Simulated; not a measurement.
# Mg7Cd9O16: results and run times by method

The system is a periodic cell of composition Mg7Cd9O16. A run at the HSE06+SOC level (128 atoms, 1×1×1 k mesh) took 11 min, on one NVIDIA GB200 GPU and 8 threads of an Arm Neoverse V2.

Cell: 128 atoms, space group P1, edges of 12.773 Å, angles of 60°, 11.51 Å³ per atom. Single point with forces, populations and analysis of states, computed with an electronic-structure code. Settings: plane waves to 420 eV with PAW; a 1×1×1 k mesh; noncollinear spin. HSE06+SOC took 11 min on one NVIDIA GB200 GPU and 8 threads of an Arm Neoverse V2. Result: gap 1.86 eV, largest force 0.140 eV/Å.

Starting cell: 128 atoms, space group P1, edges of 12.674 Å, angles of 60°, 11.25 Å³ per atom. Relaxation of the atoms and part of the cell, computed with an electronic-structure code. Further output: populations. Settings: plane waves to 420 eV with PAW; a 1×1×1 shifted k mesh; no spin polarisation. PBEsol took 8.0 s on one NVIDIA GB200 GPU and 8 threads of an Arm Neoverse V2. Result: relaxed volume 11.51 Å³/atom, gap 1.75 eV.

The HSE06+SOC run was launched with `dft run in.yaml --threads 8 --pin off --max-ram 118750MiB --runs-dir r --events-out ev --progress --plain --backend cuda --devices 0, --max-vram 170GiB`.

Times are wall-clock times, each measured once on a shared host, where other jobs can slow it. Other jobs may have used the GPU too. The times of the program are those of a development build of December 2026. With spin, its times can include a search for a lower state. Gaps are read on the k mesh, which can miss the band edges. Results belong to these settings; their convergence is not shown here.
